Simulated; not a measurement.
# The cost of calculations on C5H9GaO

C5H9GaO (SMILES C#C[CH2][GaH][CH2]OC) has 16 atoms, and is taken here as neutral and with spin multiplicity 1. A run at the r²SCAN-D4/def2-SVP level (161 basis functions) finished in 7.2 s, on 2 threads of an Intel Xeon at 2.5 GHz (Skylake/Cascade Lake).

Neighbour distances include: Ga–C 2.07 to 2.09 Å, C–O 1.39 to 1.42 Å, C–C 1.20 to 1.44 Å, Ga–H 1.63 Å. Single points, computed with an electronic-structure code. Each one ran with 2 threads of an Intel Xeon at 2.5 GHz (Skylake/Cascade Lake).
- r²SCAN-D4 (def2-SVP, 161 functions; no search from other starts): 7.2 s; energy −2195.29008 hartree, HOMO–LUMO gap 3.43 eV
- HF (STO-3G, 57 functions): 6.6 s; energy −2166.84852 hartree

No ratio is drawn from the two times, since the runs differ in settings.

The r²SCAN-D4/def2-SVP run was launched with `dft run input.yaml --threads 2 --pin off --max-ram 5220MiB --events-out events.jsonl --progress --plain --runs-dir runs`.

Times are wall-clock times, each measured once on a shared host, where other jobs can slow it. The times of the program are those of a development build of December 2026. Unless noted, its times include a search for a lower state from other starts. The results hold for the settings shown, and need not be converged.
